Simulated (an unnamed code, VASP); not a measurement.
# Fe at 4 levels of theory: results, times and hardware

The system is a crystal of composition Fe. A run at the HSE06 level (1 atom, 7×7×7 k mesh) finished in 7.5 min in VASP, with 1 MPI rank on an Intel Xeon.

Cell: 1 atom, space group Pm-3m, edges of 2.269 Å, angles of 90°, 11.68 Å³ per atom. Single points, computed with VASP 6.6.1. Settings: no spin polarisation.
- PBE (plane waves to 600 eV with PAW (Fe); 13×13×13 mesh; also fields on a grid): 5.9 s with 1 MPI rank on an Intel Xeon; no gap, pressure −0.9 GPa
- r²SCAN (plane waves to 520 eV with PAW (Fe); 16×16×16 mesh; also fields on a grid): 25 s with 1 MPI rank on an Intel Xeon 6975P-C (Granite Rapids); no gap, pressure −8.0 GPa
- HSE06 (plane waves to 520 eV with PAW (Fe); 7×7×7 mesh): 7.5 min with 1 MPI rank on an Intel Xeon; no gap, pressure −12.9 GPa

No ratio to PBE is drawn for r²SCAN or HSE06, since the runs differ in hardware or settings. The times of r²SCAN and HSE06 include a first step with PBE, which took 5.7 s and 2.7 s.

Starting cell: 4 atoms, space group P6_3/mmc, edges of 2.554, 2.554 and 8.341 Å, angles of 90°, 90° and 120°, 11.78 Å³ per atom. Relaxations of cell and atoms, computed with the unnamed code. Settings: a 14×14×4 k mesh; no spin polarisation.
- BLYP (plane waves to 420 eV with PAW (another set); also fields on a grid): relaxed volume 10.68 Å³/atom, no gap
- r²SCAN (plane waves to 500 eV with PAW (another set)): relaxed volume 9.92 Å³/atom, no gap

Each step of the HSE06 run was launched with `mpirun -np 1 vasp_std > vasp.out`.

Times are wall-clock times, each measured once on a shared host, where other jobs can slow it. The unnamed code was a development build of December 2026. The results hold for the settings shown, and need not be converged.
